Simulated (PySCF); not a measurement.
# How long does PBE0 take for C7H8FN?

C7H8FN (SMILES Nc1ccc(CF)cc1) has 17 atoms, and is taken here as neutral and with spin multiplicity 1. An NMR calculation at the PBE0/pcSseg-1 level (193 basis functions) took 24 s in PySCF, on 1 thread of an Arm Neoverse V2. Every run below took under a minute.

Neighbour distances include: C–F 1.39 Å, C–N 1.38 Å, C–C 1.38 to 1.50 Å, N–H 1.01 Å. NMR calculations with field gradients, computed with PySCF 2.14.0 (with in-house routines). Settings: density fitting. Hardware for each run: 1 thread of an Arm Neoverse V2.

| Method | Basis | Mean C shielding (ppm) | Mean H shielding (ppm) | HOMO–LUMO gap (eV) | Wall time | Notes |
| --- | --- | --- | --- | --- | --- | --- |
| PW91 | 6-311G** (210 functions) | 61.9 | 26.33 | 3.98 | 42 s | also a triplet excitation |
| PBE0 | pcSseg-1 (193 functions) | 60.8 | 25.90 | 5.88 | 24 s |  |

No cost ratio is given, since the runs differ in settings.

Times are wall-clock times, each measured once on a host shared with other jobs, which makes it rough. The results hold for the settings shown, and need not be converged.
